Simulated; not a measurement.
# Timings for CH5KSn: HF and r²SCAN

CH5KSn has 8 atoms, and is taken here as neutral and with spin multiplicity 1. A run at the r²SCAN-D4/def2-SVP level (89 basis functions) finished in 2.2 s, on 2 threads of an Arm Neoverse V2. Every run below took under ten seconds.

Neighbour distances include: K–Sn 3.42 Å, Sn–C 2.24 Å, K–C 3.39 Å, Sn–H 1.83 Å. Single points, computed with an electronic-structure code. Each one ran with 2 threads of an Arm Neoverse V2.
- r²SCAN-D4 (def2-SVP, 89 functions; no search from other starts; core potential): 2.2 s; energy −855.13533 hartree
- HF (STO-3G, 50 functions): 0.30 s; energy −6596.52634 hartree

No ratio is drawn from the two times, since the runs differ in settings.

The r²SCAN-D4/def2-SVP run was launched with `dft run input.yaml --threads 2 --pin off --max-ram 4350MiB --events-out events.jsonl --progress --plain --runs-dir runs`.

Times are wall-clock times, each measured once on a shared host, where other jobs can slow it. The times of the program are those of a development build of December 2026. Unless noted, its times include a search for a lower state from other starts. The results hold for the settings shown, and need not be converged.
